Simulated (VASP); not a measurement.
# Timings for ZnCH3: PBE, r²SCAN and more

The system is a periodic cell of composition ZnCH3. A run at the r²SCAN level (5 atoms, 1×1×1 k mesh) finished in 43 min in VASP, with 1 MPI rank on an Intel Xeon.

Starting cell: 5 atoms, edges of 15.000, 15.500 and 16.000 Å, angles of 90°. Relaxations of the atoms, computed with VASP 6.6.1. Further output: populations. Settings: plane waves to 520 eV with PAW (C, H, Zn); a 1×1×1 k mesh; spin-polarised; symmetry off.
- PBE: 56 min with 4 MPI ranks on an Intel Xeon Platinum 8375C (Ice Lake); gap 1.12 eV, net moment 1.00 μB
- PBEsol: 34 min with 4 MPI ranks on an AMD EPYC 7R13 (Zen 3); gap 1.17 eV, net moment 1.00 μB

No ratio is drawn from the two times, since the runs differ in hardware. A busy host probably lengthened the run of PBEsol.

Cell: 5 atoms, edges of 15.000, 15.500 and 16.000 Å, angles of 90°. Its atoms' positions may differ from those above. Single point with forces, stress and populations, computed with VASP 6.6.1. Settings: plane waves to 580 eV with PAW (C, H, Zn); a 1×1×1 k mesh; spin-polarised; symmetry off. r²SCAN took 43 min with 1 MPI rank on an Intel Xeon. Result: gap 1.87 eV, largest force 0.067 eV/Å, net moment 1.00 μB.

The time of r²SCAN includes a first step with PBE, which took 15 min.

Each step of the r²SCAN run was launched with `mpirun -np 1 vasp_gam > vasp.out`.

Each time is the wall time of a single run on a shared host, where other jobs can slow it. Gaps lie between the cell's highest filled and lowest empty level on the k mesh. Results belong to these settings; their convergence is not shown here.
